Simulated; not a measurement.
How long does r²SCAN take for PNH4O?

PNH4O (SMILES [NH-][PH2+]O) has 7 atoms, and is taken here as neutral and with spin multiplicity 1. A run at the r²SCAN-D4/def2-SVP level (66 basis functions) finished in 2.1 s, on 2 threads of an AMD EPYC (Zen 3).

Neighbour distances include: P–O 1.58 Å, P–N 1.54 Å, P–H 1.41 Å, O–H 0.96 Å. Single points, computed with an electronic-structure code. Each run used 2 threads of an AMD EPYC (Zen 3).

Method     Basis                    Energy (hartree)  Wall time  Notes
r²SCAN-D4  def2-SVP (66 functions)  −473.39365        2.1 s      no search from other starts
HF         STO-3G (23 functions)    −466.63227        0.34 s

No cost ratio is given, since the runs differ in settings.

The r²SCAN-D4/def2-SVP run was launched with:
    dft run input.yaml --threads 2 --pin off --max-ram 4350MiB --events-out events.jsonl --progress --plain --runs-dir runs

Each time is the wall time of a single run on a host shared with other jobs, which makes it rough. The times of the program are those of a development build of December 2026. Unless noted, its times include a search for a lower state from other starts. The results hold for the settings shown, and need not be converged.
